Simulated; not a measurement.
# What r²SCAN and ωB97X-V cost for C2H5F2NO

C2H5F2NO (SMILES NC(F)OCF) has 11 atoms, and is taken here as neutral and with spin multiplicity 3, which need not be its ground state. A run at the ωB97X-V/aug-pcseg-2 level (391 basis functions) took 35 s, on 4 threads of an Intel Xeon Platinum 8488C (Sapphire Rapids). Every run below took under a minute.

Neighbour distances include: C–F 1.38 to 1.41 Å, C–O 1.38 Å, C–N 1.39 Å, N–H 1.01 Å. Single points, run with an electronic-structure code. Settings: unrestricted. Hardware for each run: 4 threads of an Intel Xeon Platinum 8488C (Sapphire Rapids).

| Method | Basis | Energy (hartree) | Wall time | Notes |
| --- | --- | --- | --- | --- |
| r²SCAN-D3(BJ) | def2-TZVPD (276 functions) | −408.61842 | 31 s |  |
| ωB97X-V | aug-pcseg-2 (391 functions) | −408.66664 | 35 s | density fitting |

No cost ratio is given, since the runs differ in settings.

The ωB97X-V/aug-pcseg-2 run was launched with `dft run in.yaml --threads 4 --pin off --events-out ev --progress --plain --max-ram 10444MiB`.

Times are wall-clock times, each measured once on a host shared with other jobs, which makes it rough. The times of the program are those of a development build of December 2026. Unless noted, its times include a search for a lower state from other starts. Results belong to these settings; their convergence is not shown here.
